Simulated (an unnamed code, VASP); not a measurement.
# How long does r²SCAN take for NaCrCNO?

The system is a supercell of composition NaCrCNO. A run at the r²SCAN level (5 atoms, 5×5×3 shifted k mesh) needed 7.4 min in VASP, with 1 MPI rank on an Intel Xeon Platinum 8375C (Ice Lake).

Starting cell: 5 atoms, edges of 3.857, 3.857 and 5.934 Å, angles of 72.2°, 109.1° and 118.7°, 14.40 Å³ per atom. Relaxation of the atoms, run with the unnamed code. Further output: DOS, populations and fields on a grid. Settings: plane waves to 420 eV with PAW; a 5×5×3 shifted k mesh; spin-polarised; started from an earlier run; PBE. Result: no gap, net moment 3.90 μB.

The cell is the same as at the start above. Single point with forces, stress and fields on a grid, run with VASP 6.6.1. Settings: plane waves to 520 eV with PAW (C, Cr_pv, N, Na_pv, O); a 5×5×3 shifted k mesh; no spin polarisation. r²SCAN took 7.4 min with 1 MPI rank on an Intel Xeon Platinum 8375C (Ice Lake). Result: no gap, pressure −8.6 GPa, largest force 2.552 eV/Å.

The forces show that the atoms are well away from equilibrium. The time of r²SCAN includes a first step with PBE, which took 95 s. A busy host probably lengthened the run of r²SCAN.

Each step of the r²SCAN run was launched with `mpirun -np 1 vasp_std > vasp.out`.

Times are wall-clock times, each measured once on a shared host, where other jobs can slow it. Results belong to these settings; their convergence is not shown here.
